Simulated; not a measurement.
# CuBSiF2 at 3 levels of theory: results, times and hardware

CuBSiF2 (SMILES FB(F)[Si][Cu]) has 5 atoms, and is taken here as neutral and with spin multiplicity 3, which need not be its ground state. A run at the CCSD(T)/def2-SVP level (91 basis functions) finished in 37 s, on 1 thread of an Intel Xeon 6975P-C (Granite Rapids). Every run below took under five minutes.

Neighbour distances: Cu–Si 2.16 Å, B–Si 2.00 Å, B–F 1.33 Å. Single points, computed with an electronic-structure code. Settings: unrestricted. Hardware for each run: 1 thread of an Intel Xeon 6975P-C (Granite Rapids).

| Method | Basis | Energy (hartree) | Correlation energy (hartree) | Wall time | Notes |
| --- | --- | --- | --- | --- | --- |
| MP2 | def2-TZVPP (199 functions) | −2153.12825 | −1.52128 | 98 s | 13 frozen orbitals |
| CCSD(T) | def2-SVP (91 functions) | −2151.89020 | −0.89400 | 37 s | 13 frozen orbitals |

No cost ratio is given, since the runs differ in settings.

Another geometry was used too. Neighbour distances: Cu–Si 2.21 Å, B–Si 1.92 Å, B–F 1.34 Å. Single point, computed with an electronic-structure code. Settings: def2-SVP (91 functions); unrestricted; no search from other starts. r²SCAN-D4 took 3.0 s on 1 thread of an Intel Xeon 6975P-C (Granite Rapids). Result: energy −2153.94882 hartree.

The CCSD(T)/def2-SVP run was launched with `dft run input.yaml --threads 1 --pin off --max-ram 2610MiB --events-out events.jsonl --progress --plain --runs-dir runs`.

Times are wall-clock times, each measured once on a host shared with other jobs, which makes it rough. The times of the program are those of a development build of December 2026. Unless noted, its times include a search for a lower state from other starts. Results belong to these settings; their convergence is not shown here.
